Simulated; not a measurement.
# C2H3Sn at 2 levels of theory: results, times and hardware

C2H3Sn (SMILES [CH]1=[CH][SnH]1) has 6 atoms, and is taken here as neutral and with spin multiplicity 2. A run at the r²SCAN-D4/def2-SVP level (69 basis functions) needed 3.9 s, on 1 thread of an Arm Neoverse V1. Every run below took under ten seconds.

Neighbour distances: Sn–C 2.43 Å, C–C 1.25 Å, Sn–H 1.82 Å, C–H 1.06 Å. Single points, computed with an electronic-structure code. Settings: unrestricted. Each run used 1 thread of an Arm Neoverse V1.
- r²SCAN-D4 (def2-SVP, 69 functions; no search from other starts; core potential): 3.9 s; energy −292.15893 hartree
- HF (STO-3G, 40 functions): 3.3 s; energy −6039.64459 hartree

No cost ratio is given, since the runs differ in settings.

The r²SCAN-D4/def2-SVP run was launched with `dft run input.yaml --threads 1 --pin off --max-ram 2610MiB --events-out events.jsonl --progress --plain --runs-dir runs`.

Times are wall-clock times, each measured once on a host shared with other jobs, which makes it rough. The times of the program are those of a development build of December 2026. Unless noted, its times include a search for a lower state from other starts. The results hold for the settings shown, and need not be converged.
